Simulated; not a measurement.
# How long does r²SCAN take for C2H3AlGe?

C2H3AlGe has 7 atoms, and is taken here as neutral and with spin multiplicity 1. A run at the r²SCAN-D4/def2-SVP level (93 basis functions) took 1.5 s, on 2 threads of an Arm Neoverse V2. Every run below took under ten seconds.

Neighbour distances: Ge–C 1.93 Å, C–C 1.34 Å, Al–H 1.62 Å, C–H 1.09 Å. No bond of normal length joins C2H2Ge and AlH, which come within 2.53 Å. Single points, run with an electronic-structure code. Hardware for each run: 2 threads of an Arm Neoverse V2.
- r²SCAN-D4 (def2-SVP, 93 functions; no search from other starts): 1.5 s; energy −2396.82572 hartree
- HF (STO-3G, 40 functions): 0.14 s; energy −2367.10437 hartree

No cost ratio is given, since the runs differ in settings.

The r²SCAN-D4/def2-SVP run was launched with `dft run input.yaml --threads 2 --pin off --max-ram 4350MiB --events-out events.jsonl --progress --plain --runs-dir runs`.

Each time is the wall time of a single run on a shared host, where other jobs can slow it. The times of the program are those of a development build of December 2026. Unless noted, its times include a search for a lower state from other starts. Results belong to these settings; their convergence is not shown here.
